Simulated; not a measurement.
# Timings for C10H8Cl4MnN2: PBE, B2PLYP and more

C10H8Cl4MnN2 has 25 atoms, and is taken here with a charge of −1 and with spin multiplicity 1. A run at the B2PLYP/def2-TZVP level (613 basis functions) finished in 13 s, on one NVIDIA H100 GPU and 2 threads of an AMD EPYC 7R13 (Zen 3), building on an earlier run. Every run below took under a minute.

Neighbour distances include: Mn–Cl 2.29 Å, Mn–N 1.96 Å, C–N 1.35 to 1.37 Å, C–C 1.39 to 1.45 Å. Single points, run with an electronic-structure code. Settings: no search from other starts. Each one ran with one NVIDIA H100 GPU and 2 threads of an AMD EPYC 7R13 (Zen 3).

| Method | Basis | Energy (hartree) | HOMO–LUMO gap (eV) | Wall time | Notes |
| --- | --- | --- | --- | --- | --- |
| PBE-D4 | def2-TZVP (613 functions) | −3486.13772 | – | 7.5 s | density fitting; started from an earlier run |
| r²SCAN-D4 | def2-TZVP (613 functions) | −3487.27303 | 0.08 | 8.5 s | density fitting; started from an earlier run |
| HF | 6-31G (203 functions) | −3479.70556 | 8.82 | 4.0 s |  |
| B3LYP-D4 | 6-31G (203 functions) | −3487.21221 | 2.37 | 6.0 s |  |
| PBE0-D4 | def2-TZVP (613 functions) | −3486.26631 | 2.72 | 9.0 s | density fitting; started from an earlier run |
| r²SCANh-D4 | def2-TZVP (613 functions) | −3487.20526 | 1.43 | 10 s | density fitting; started from an earlier run |
| B2PLYP | def2-TZVP (613 functions) | −3486.49138 | – | 13 s | 37 frozen orbitals; density fitting; started from an earlier run |

No ratio to PBE-D4/def2-TZVP is drawn for the higher levels, because of different settings or a start from an earlier run.

The B2PLYP/def2-TZVP run was launched with `dft run in.yaml --threads 2 --pin off --events-out ev --progress --plain --max-ram 32768MiB --backend cuda --devices 0, --max-vram 18GiB`.

Each time is the wall time of a single run on a shared host, where other jobs can slow it. Other jobs may have used the GPU too. The times of the program are those of a development build of December 2026. The results hold for the settings shown, and need not be converged.
